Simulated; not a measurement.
What PBEsol and r²SCAN cost for CdS2

The system is a crystal of composition CdS2. A relaxation of cell and atoms at the r²SCAN level (3 atoms, 12×12×12 k mesh) finished in 15 s, on 1 thread of an AMD EPYC 9B45 (Zen 5).

Starting cell: 3 atoms, space group Fm-3m, edges of 4.478 Å, angles of 60°, 21.17 Å³ per atom. Relaxation of cell and atoms, computed with an electronic-structure code. Settings: plane waves to 500 eV with PAW; a 12×12×12 k mesh; no spin polarisation. r²SCAN took 15 s on 1 thread of an AMD EPYC 9B45 (Zen 5). Result: relaxed volume 21.43 Å³/atom, no gap.

Starting cell: 6 atoms, space group P1, edges of 4.439, 8.918 and 4.394 Å, angles of 60°, 59.5° and 60.6°, 20.51 Å³ per atom. Relaxation of cell and atoms, run with an electronic-structure code. Settings: plane waves to 420 eV with PAW; a 6×6×6 k mesh; no spin polarisation. PBEsol took 17 min on 2 threads of an Arm Neoverse V2. Result: relaxed volume 20.43 Å³/atom, no gap.

The r²SCAN run was launched with:
    dft run input.yaml --threads 1 --pin off --max-ram 2560MiB --backend cpu --events-out ev --progress --plain --runs-dir out

Times are wall-clock times, each measured once on a host shared with other jobs, which makes it rough. The program was a development build of December 2026, and later builds may differ in speed. Results belong to these settings; their convergence is not shown here.
